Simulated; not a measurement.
# The cost of calculations on C2H2P

C2H2P (SMILES C#C[PH-]) has 5 atoms, and is taken here with a charge of −1 and with spin multiplicity 3, which need not be its ground state. A run at the full CI/STO-3G level (21 basis functions) finished in 1.8 min, on 1 thread of an Arm Neoverse V1.

Neighbour distances: C–P 1.73 Å, C–C 1.21 Å, P–H 1.38 Å, C–H 1.05 Å. Single points, computed with an electronic-structure code. Settings: STO-3G (21 functions); unrestricted. Each run used 1 thread of an Arm Neoverse V1.

| Method | Energy (hartree) | Correlation energy (hartree) | Wall time | Notes |
| --- | --- | --- | --- | --- |
| PBE | −413.26486 | – | 2.4 s |  |
| revPBE | −413.45926 | – | 2.3 s |  |
| r²SCAN | −413.47715 | – | 6.0 s |  |
| HF | −412.42900 | – | 0.28 s |  |
| B3LYP | −413.53609 | – | 2.6 s |  |
| HSE06 | −413.30952 | – | 3.3 s |  |
| ωB97M-V | −413.54166 | – | 33 s |  |
| B2PLYP | −413.23606 | – | 2.9 s | 7 frozen orbitals |
| MP2 | −412.54705 | −0.11804 | 0.30 s | 7 frozen orbitals |
| RPA@PBE | −412.66610 | −0.26359 | 3.3 s | 7 frozen orbitals |
| CCSD(T) | −412.59037 | −0.16137 | 0.50 s | 7 frozen orbitals |
| CCSDT | −412.59129 | −0.16229 | 1.8 s | 7 frozen orbitals |
| CCSDT(Q) | −412.59198 | −0.16297 | 2.3 s | 7 frozen orbitals |
| CCSDTQ | −412.59207 | −0.16306 | 94 s | 7 frozen orbitals |
| full CI | −412.59209 | – | 1.8 min | 7 frozen orbitals |

No ratio to PBE is drawn for the higher levels, because of different settings or searches for a lower state. CCSDTQ lies 1.70 millihartree below CCSD(T).

The full CI run was launched with `dft run molecule.yaml --threads 1 --pin off --max-ram 2610MiB --events-out events.jsonl --progress --plain --runs-dir runs`.

Each time is the wall time of a single run on a shared host, where other jobs can slow it. The times of the program are those of a development build of December 2026. Unless noted, its times include a search for a lower state from other starts. The results hold for the settings shown, and need not be converged.
